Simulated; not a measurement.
# PNO: results and run times by method

PNO (SMILES N1=PO1) has 3 atoms, and is taken here as neutral and with spin multiplicity 1. A run at the CCSD(T)/def2-TZVPP level (104 basis functions) took 4.2 s, on 1 thread of an Arm Neoverse V1. Every run below took under ten seconds.

Neighbour distances: P–O 1.64 Å, P–N 1.58 Å, N–O 1.64 Å. Single points, run with an electronic-structure code. Hardware for each run: 1 thread of an Arm Neoverse V1.

| Method | Basis | Energy (hartree) | Correlation energy (hartree) | HOMO–LUMO gap (eV) | Dipole (D) | Wall time | Notes |
| --- | --- | --- | --- | --- | --- | --- | --- |
| PBE0 | def2-TZVPD (120 functions) | −471.00067 | – | 4.25 | 3.23 | 2.2 s | also forces |
| CCSD(T) | def2-TZVPP (104 functions) | −470.59216 | −0.62534 | – | – | 4.2 s | 7 frozen orbitals |

No cost ratio is given, since the runs differ in settings.

Another geometry was used too. Neighbour distances: P–O 1.60 Å, P–N 1.54 Å, N–O 1.54 Å. Single point, run with an electronic-structure code. Settings: def2-SVP (46 functions); no search from other starts. r²SCAN-D4 took 0.97 s on 1 thread of an Arm Neoverse V1. Result: energy −470.88204 hartree.

The CCSD(T)/def2-TZVPP run was launched with `dft run input.yaml --threads 1 --pin off --max-ram 2610MiB --events-out events.jsonl --progress --plain --runs-dir runs`.

Times are wall-clock times, each measured once on a host shared with other jobs, which makes it rough. The times of the program are those of a development build of December 2026. Unless noted, its times include a search for a lower state from other starts. Results belong to these settings; their convergence is not shown here.
